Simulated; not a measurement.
# What PBE and CCSD(T) cost for B2SiH5O

B2SiH5O has 9 atoms, and is taken here with a charge of +1 and with spin multiplicity 1. A run at the CCSD(T)/def2-TZVPP level (205 basis functions) finished in 77 s, on 2 threads of an Arm Neoverse V1.

Neighbour distances include: Si–O 1.84 Å, B–Si 1.87 Å, B–B 1.61 Å, Si–H 1.47 Å. Single points, run with an electronic-structure code. Settings: def2-TZVPP (205 functions). Each run used 2 threads of an Arm Neoverse V1.
- PBE-D4: 2.9 s; energy −416.77160 hartree
- r²SCAN-D4: 6.0 s; energy −416.98328 hartree
- B3LYP-D4: 3.5 s; energy −417.12973 hartree
- PBE0-D4: 3.7 s; energy −416.80826 hartree, HOMO–LUMO gap 3.46 eV
- ωB97M-V: 13 s; energy −417.00273 hartree
- CCSD(T) (8 frozen orbitals): 77 s; energy −416.36829 hartree, correlation energy −0.60454 hartree

With matching settings and hardware, r²SCAN-D4 took about 2.1 times as long as PBE-D4, ωB97M-V about 4.5 times and CCSD(T) about 27 times.

The CCSD(T) run was launched with `dft run in.yaml --threads 2 --pin off --events-out ev --progress --plain --max-ram 4352MiB`.

Each time is the wall time of a single run on a shared host, where other jobs can slow it. The program was a development build of December 2026, and later builds may differ in speed. Unless noted, its times include a search for a lower state from other starts. Results belong to these settings; their convergence is not shown here.
